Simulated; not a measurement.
CH4AlGa at 2 levels of theory: results, times and hardware

CH4AlGa has 7 atoms, and is taken here as neutral and with spin multiplicity 1. A geometry optimisation at the PBE0-D4/def2-TZVP level (140 basis functions) needed 44 s, on 2 threads of an Arm Neoverse V1. Every run below took under a minute.

Neighbour distances at the start include: Ga–Al 2.59 Å, Al–C 1.92 Å, Ga–H 1.80 Å, Al–H 1.60 Å. Geometry optimisations, run with an electronic-structure code.

Method   Basis                      Energy (hartree)  Dipole (D)  Wall time  Hardware                    Notes
PBE      def2-SVP (84 functions)    −2206.87852       0.17        22 s       1 thread, Arm Neoverse V2   no search from other starts
PBE0-D4  def2-TZVP (140 functions)  −2207.32726       0.16        44 s       2 threads, Arm Neoverse V1

No ratio is drawn from the two times, since the runs differ in hardware and settings.

The PBE0-D4/def2-TZVP run was launched with:
    dft run in.yaml --threads 2 --pin off --events-out ev --progress --plain --max-ram 4352MiB

Times are wall-clock times, each measured once on a shared host, where other jobs can slow it. The program was a development build of December 2026, and later builds may differ in speed. Unless noted, its times include a search for a lower state from other starts. The results hold for the settings shown, and need not be converged.
